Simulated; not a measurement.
# C3H6Al: results and run times by method

C3H6Al has 10 atoms, and is taken here as neutral and with spin multiplicity 2. A run at the r²SCAN-D4/def2-SVP level (90 basis functions) took 2.7 s, on 2 threads of an Arm Neoverse V1.

Neighbour distances: Al–C 2.03 to 2.09 Å, C–C 1.31 to 1.48 Å, Al–H 1.55 Å, C–H 1.08 to 1.09 Å. Single points, run with an electronic-structure code. Settings: unrestricted. Hardware for each run: 2 threads of an Arm Neoverse V1.
- r²SCAN-D4 (def2-SVP, 90 functions; no search from other starts): 2.7 s; energy −359.98459 hartree
- HF (STO-3G, 30 functions): 0.18 s; energy −354.58496 hartree

No cost ratio is given, since the runs differ in settings. ⟨S²⟩ of the unrestricted determinant reaches 0.96, against 0.75 for a pure spin state.

The r²SCAN-D4/def2-SVP run was launched with `dft run input.yaml --threads 2 --pin off --max-ram 4350MiB --events-out events.jsonl --progress --plain --runs-dir runs`.

Each time is the wall time of a single run on a host shared with other jobs, which makes it rough. The times of the program are those of a development build of December 2026. Unless noted, its times include a search for a lower state from other starts. Results belong to these settings; their convergence is not shown here.
